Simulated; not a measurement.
# What HF and r²SCAN cost for CH4BFS

CH4BFS (SMILES F[BH-]1C[SH+]1) has 8 atoms, and is taken here as neutral and with spin multiplicity 1. A run at the r²SCAN-D4/def2-SVP level (80 basis functions) needed 1.4 s, on 2 threads of an Arm Neoverse V1. Every run below took under ten seconds.

Neighbour distances include: C–S 1.85 Å, B–S 2.28 Å, B–F 1.33 Å, B–C 1.56 Å. Single points, computed with an electronic-structure code. Each one ran with 2 threads of an Arm Neoverse V1.

| Method | Basis | Energy (hartree) | Wall time | Notes |
| --- | --- | --- | --- | --- |
| r²SCAN-D4 | def2-SVP (80 functions) | −563.08151 | 1.4 s | no search from other starts |
| HF | STO-3G (28 functions) | −555.36216 | 0.12 s |  |

No cost ratio is given, since the runs differ in settings.

The r²SCAN-D4/def2-SVP run was launched with `dft run input.yaml --threads 2 --pin off --max-ram 4350MiB --events-out events.jsonl --progress --plain --runs-dir runs`.

Each time is the wall time of a single run on a shared host, where other jobs can slow it. The times of the program are those of a development build of December 2026. Unless noted, its times include a search for a lower state from other starts. The results hold for the settings shown, and need not be converged.
